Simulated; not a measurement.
# Timings for BSnH4OCl: r²SCAN, CCSD(T) and more

BSnH4OCl has 8 atoms, and is taken here as neutral and with spin multiplicity 1. A run at the CCSD(T)/def2-SVP level (92 basis functions) needed 23 s, on 1 thread of an Intel Xeon at 2.5 GHz (Skylake/Cascade Lake). Every run below took under a minute.

Neighbour distances include: Sn–Cl 2.82 Å, B–Cl 1.84 Å, B–O 1.31 Å, Sn–H 1.78 to 1.82 Å. Single points, run with an electronic-structure code. Settings: core potential. Each one ran with 1 thread of an Intel Xeon at 2.5 GHz (Skylake/Cascade Lake).

| Method | Basis | Energy (hartree) | Correlation energy (hartree) | Wall time | Notes |
| --- | --- | --- | --- | --- | --- |
| MP2 | def2-TZVPP (210 functions) | −775.70578 | −0.86540 | 21 s | 11 frozen orbitals |
| CCSD(T) | def2-SVP (92 functions) | −775.13753 | −0.58054 | 23 s | 11 frozen orbitals |

No cost ratio is given, since the runs differ in settings.

Another geometry was used too. Neighbour distances include: Sn–Cl 2.65 Å, B–Cl 1.75 Å, B–O 1.30 Å, Sn–H 1.85 Å. Single point, run with an electronic-structure code. Settings: def2-SVP (92 functions); no search from other starts; core potential. r²SCAN-D4 took 5.4 s on 1 thread of an Intel Xeon at 2.5 GHz (Skylake/Cascade Lake). Result: energy −776.80245 hartree, HOMO–LUMO gap 3.85 eV.

The CCSD(T)/def2-SVP run was launched with `dft run input.yaml --threads 1 --pin off --max-ram 2610MiB --events-out events.jsonl --progress --plain --runs-dir runs`.

Times are wall-clock times, each measured once on a host shared with other jobs, which makes it rough. The program was a development build of December 2026, and later builds may differ in speed. Unless noted, its times include a search for a lower state from other starts. The results hold for the settings shown, and need not be converged.
